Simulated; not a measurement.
Ca2TaSb3 at 2 levels of theory: results, times and hardware

The system is a crystal of composition Ca2TaSb3. A relaxation of cell and atoms at the r²SCAN+rVV10 level (6 atoms, 4×4×6 k mesh) needed 4.5 min, on 2 threads of an AMD EPYC 7R13 (Zen 3). Every run below took under five minutes.

Starting cell: 6 atoms, space group Immm, edges of 7.752, 7.752 and 3.871 Å, angles of 104.4°, 104.4° and 45.2°, 26.47 Å³ per atom. Relaxation of cell and atoms, computed with an electronic-structure code. Further output: fields on a grid. Settings: plane waves to 500 eV with PAW; a 4×4×6 k mesh; no spin polarisation. r²SCAN+rVV10 took 4.5 min on 2 threads of an AMD EPYC 7R13 (Zen 3). Result: relaxed volume 27.34 Å³/atom, no gap.

Starting cell: 12 atoms, space group P1, edges of 7.762, 7.840 and 7.769 Å, angles of 104.8°, 105.1° and 44.1°, 26.34 Å³ per atom. Relaxation of cell and atoms, computed with an electronic-structure code. Settings: plane waves to 420 eV with PAW; a 4×4×2 k mesh; no spin polarisation. PBEsol took 26 s on one NVIDIA H100 GPU and 2 threads of an AMD EPYC 7R13 (Zen 3). Result: relaxed volume 26.50 Å³/atom, no gap.

The r²SCAN+rVV10 run was launched with:
    dft run input.yaml --threads 2 --pin off --max-ram 18432MiB --backend cpu --events-out ev --progress --plain --runs-dir out

Times are wall-clock times, each measured once on a shared host, where other jobs can slow it. Other jobs may have used the GPU too. The program was a development build of December 2026, and later builds may differ in speed. Results belong to these settings; their convergence is not shown here.
